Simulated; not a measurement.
# CH2Si at 12 levels of theory: results, times and hardware

CH2Si has 4 atoms, and is taken here as neutral and with spin multiplicity 3, which need not be its ground state. A run at the CCSD(T)/def2-QZVPP level (187 basis functions) needed 7.0 s, on one NVIDIA H100 GPU and 2 threads of an AMD EPYC 7R13 (Zen 3).

Neighbour distances: Si–C 1.86 Å, C–H 1.09 Å. Single points, computed with an electronic-structure code.

| Method | Basis | Energy (hartree) | Correlation energy (hartree) | Wall time | Hardware | Notes |
| --- | --- | --- | --- | --- | --- | --- |
| PBE | cc-pVDZ (42 functions) | −328.44871 | – | 2.8 s | 1 thread, AMD EPYC 7R13 (Zen 3) | unrestricted |
| r²SCAN | cc-pVDZ (42 functions) | −328.60281 | – | 5.5 s | 1 thread, AMD EPYC 7R13 (Zen 3) | unrestricted |
| HF | cc-pVDZ (42 functions) | −327.85821 | – | 0.61 s | 1 thread, AMD EPYC 7R13 (Zen 3) | unrestricted |
| B3LYP | cc-pVDZ (42 functions) | −328.67671 | – | 1.6 s | 1 thread, AMD EPYC 7R13 (Zen 3) | unrestricted |
| PBE0 | cc-pVDZ (42 functions) | −328.48453 | – | 1.0 s | 1 thread, AMD EPYC 7R13 (Zen 3) | unrestricted |
| ωB97M-V | cc-pVDZ (42 functions) | −328.61089 | – | 3.2 s | 1 thread, AMD EPYC 7R13 (Zen 3) | unrestricted |
| B2PLYP | cc-pVDZ (42 functions) | −328.48326 | – | 1.4 s | 1 thread, AMD EPYC 7R13 (Zen 3) | 6 frozen orbitals; unrestricted |
| RPA@PBE | cc-pVDZ (42 functions) | −328.18750 | −0.34440 | 4.7 s | 1 thread, AMD EPYC 7R13 (Zen 3) | 6 frozen orbitals; unrestricted |
| CCSD(T) | cc-pVDZ (42 functions) | −328.07526 | −0.21705 | 3.0 s | 1 thread, AMD EPYC 7R13 (Zen 3) | 6 frozen orbitals; unrestricted |
| CCSD(T) | def2-QZVPP (187 functions) | −328.16153 | −0.27404 | 7.0 s | 1 × NVIDIA H100 + 2 threads, AMD EPYC 7R13 (Zen 3) | 6 frozen orbitals; unrestricted |
| CCSDT(Q) | cc-pVDZ (42 functions) | −328.07664 | −0.21843 | 12 s | 1 thread, AMD EPYC 7R13 (Zen 3) | 6 frozen orbitals; unrestricted |
| CCSDTQ | 6-31G (26 functions) | −327.93588 | −0.12858 | 14 s | 1 × NVIDIA H100 + 2 threads, AMD EPYC 7R13 (Zen 3) | 6 frozen orbitals; unrestricted |
| full CI | 6-31G (26 functions) | −327.93589 | – | 27 s | 1 × NVIDIA H100 + 2 threads, AMD EPYC 7R13 (Zen 3) | 6 frozen orbitals; restricted open-shell |

No ratio to PBE/cc-pVDZ is drawn for the higher levels, because of different hardware or settings or searches for a lower state. CCSDT(Q)/cc-pVDZ lies 1.38 millihartree below CCSD(T)/cc-pVDZ.

The CCSD(T)/def2-QZVPP run was launched with `dft run in.yaml --threads 2 --pin off --events-out ev --progress --plain --max-ram 15360MiB --backend cuda --devices 0, --max-vram 18GiB`.

Times are wall-clock times, each measured once on a shared host, where other jobs can slow it. Other jobs may have used the GPU too. The times of the program are those of a development build of December 2026. Unless noted, its times include a search for a lower state from other starts. Results belong to these settings; their convergence is not shown here.
